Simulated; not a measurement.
The cost of calculations on CH8SSn

CH8SSn has 11 atoms, and is taken here as neutral and with spin multiplicity 1. A run at the CCSD(T)/def2-TZVPP level (235 basis functions) needed 1.7 min, on 4 threads of an Arm Neoverse V2. Every run below took under five minutes.

Neighbour distances: Sn–C 2.14 Å, Sn–H 1.71 Å, S–H 1.34 Å, C–H 1.09 Å. No bond of normal length joins CH6Sn and H2S, which come within 2.91 Å. The geometry need not be a minimum. Single points, computed with an electronic-structure code. Settings: core potential. Hardware for each run: 4 threads of an Arm Neoverse V2.

Method     Basis                       Energy (hartree)  Correlation energy (hartree)  HOMO–LUMO gap (eV)  Wall time  Notes
BLYP-D4    def2-TZVPP (235 functions)  −655.32525        –                             –                   1.5 s
PBE-D4     def2-TZVPP (235 functions)  −655.16498        –                             –                   1.4 s
B97M-V     def2-TZVPP (235 functions)  −655.31593        –                             –                   6.5 s
r²SCAN-D4  def2-TZVPP (235 functions)  −655.43215        –                             –                   2.8 s
B3LYP-D4   def2-TZVPP (235 functions)  −655.52436        –                             –                   1.8 s
PBE0-D4    def2-TZVPP (235 functions)  −655.22293        –                             7.93                2.0 s
ωB97M-V    def2-TZVPP (235 functions)  −655.28934        –                             –                   6.0 s
B2PLYP     def2-TZVPP (235 functions)  −655.02292        –                             –                   3.6 s      10 frozen orbitals
MP2        def2-QZVPP (449 functions)  −654.38611        −0.96316                      –                   15 s       10 frozen orbitals
RPA@PBE    def2-TZVPP (235 functions)  −654.55994        −1.19707                      –                   3.7 s      10 frozen orbitals
CCSD(T)    def2-TZVPP (235 functions)  −654.20457        −0.79710                      –                   1.7 min    10 frozen orbitals

On like hardware and at like settings, B2PLYP/def2-TZVPP took about 2.6 times as long as PBE-D4/def2-TZVPP, RPA@PBE/def2-TZVPP about 2.6 times and CCSD(T)/def2-TZVPP about 73 times. No ratio to PBE-D4/def2-TZVPP is drawn for MP2/def2-QZVPP, since the runs differ in settings.

The CCSD(T)/def2-TZVPP run was launched with:
    dft run in.yaml --threads 4 --pin off --events-out ev --progress --plain --max-ram 9574MiB

Each time is the wall time of a single run on a shared host, where other jobs can slow it. The program was a development build of December 2026, and later builds may differ in speed. Unless noted, its times include a search for a lower state from other starts. Results belong to these settings; their convergence is not shown here.
